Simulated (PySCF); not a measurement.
How long does CAM-B3LYP take for C5H5La?

C5H5La has 11 atoms, and is taken here with a charge of +1 and with spin multiplicity 1. A run at the CAM-B3LYP level (126 basis functions) needed 11 s in PySCF, on 2 threads of an Arm Neoverse V1, building on an earlier run. Every run below took under a minute.

Neighbour distances: La–C 2.81 Å, C–C 1.42 Å, C–H 1.09 Å. Single points with forces, run with PySCF 2.14.0. Settings: La lcecp-0-SVP with ECP47, C def2-SVP, H def2-SVP (126 functions); density fitting; one f electron in the core, outside the multiplicity; started from an earlier run. Each run used 2 threads of an Arm Neoverse V1.

Method     Energy (hartree)  HOMO–LUMO gap (eV)  Wall time
M06-L      −219.29027        4.03                22 s
CAM-B3LYP  −219.16313        6.54                11 s

No cost ratio is given, because of a start from an earlier run.

The CAM-B3LYP run was launched with:
    OMP_NUM_THREADS=2 python run.py

Times are wall-clock times, each measured once on a shared host, where other jobs can slow it. Results belong to these settings; their convergence is not shown here.
